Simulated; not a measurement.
# What PBE and RPA@PBE cost for VSi

VSi has 2 atoms, and is taken here as neutral and with spin multiplicity 6, which need not be its ground state. A run at the RPA@PBE/def2-TZVPP level (106 basis functions) needed 26 s, on one NVIDIA H100 GPU and 2 threads of an AMD EPYC 7R13 (Zen 3).

Neighbour distances: V–Si 2.38 Å. Single points, run with an electronic-structure code. Settings: def2-TZVPP (106 functions); unrestricted.

| Method | Energy (hartree) | Correlation energy (hartree) | Wall time | Hardware | Notes |
| --- | --- | --- | --- | --- | --- |
| BLYP | −1233.40213 | – | 13 s | 1 × NVIDIA H100 + 2 threads, AMD EPYC 7R13 (Zen 3) |  |
| PBE | −1232.99192 | – | 22 s | 1 × NVIDIA H100 + 2 threads, AMD EPYC 7R13 (Zen 3) |  |
| r²SCAN | −1233.30027 | – | 43 s | 1 × NVIDIA H100 + 2 threads, AMD EPYC 7R13 (Zen 3) |  |
| HF | −1231.74922 | – | 86 s | 1 thread, AMD EPYC 7R13 (Zen 3) |  |
| B3LYP | −1233.38803 | – | 8.5 s | 1 × NVIDIA H100 + 2 threads, AMD EPYC 7R13 (Zen 3) |  |
| PBE0 | −1233.02226 | – | 14 s | 1 × NVIDIA H100 + 2 threads, AMD EPYC 7R13 (Zen 3) |  |
| ωB97M-V | −1233.25644 | – | 13 s | 1 × NVIDIA H100 + 2 threads, AMD EPYC 7R13 (Zen 3) |  |
| B2PLYP | −1232.95389 | – | 13 s | 1 × NVIDIA H100 + 2 threads, AMD EPYC 7R13 (Zen 3) | 14 frozen orbitals |
| RPA@PBE | −1232.07016 | −0.43078 | 26 s | 1 × NVIDIA H100 + 2 threads, AMD EPYC 7R13 (Zen 3) | 14 frozen orbitals |

No ratio to PBE is drawn for the higher levels, because of searches for a lower state. ⟨S²⟩ of the unrestricted determinant reaches 9.50, against 8.75 for a pure spin state.

The RPA@PBE run was launched with `dft run in.yaml --threads 2 --pin off --events-out ev --progress --plain --max-ram 24576MiB --backend cuda --devices 0, --max-vram 18GiB`.

Each time is the wall time of a single run on a host shared with other jobs, which makes it rough. Other jobs may have used the GPU too. The times of the program are those of a development build of December 2026. Unless noted, its times include a search for a lower state from other starts. The results hold for the settings shown, and need not be converged.
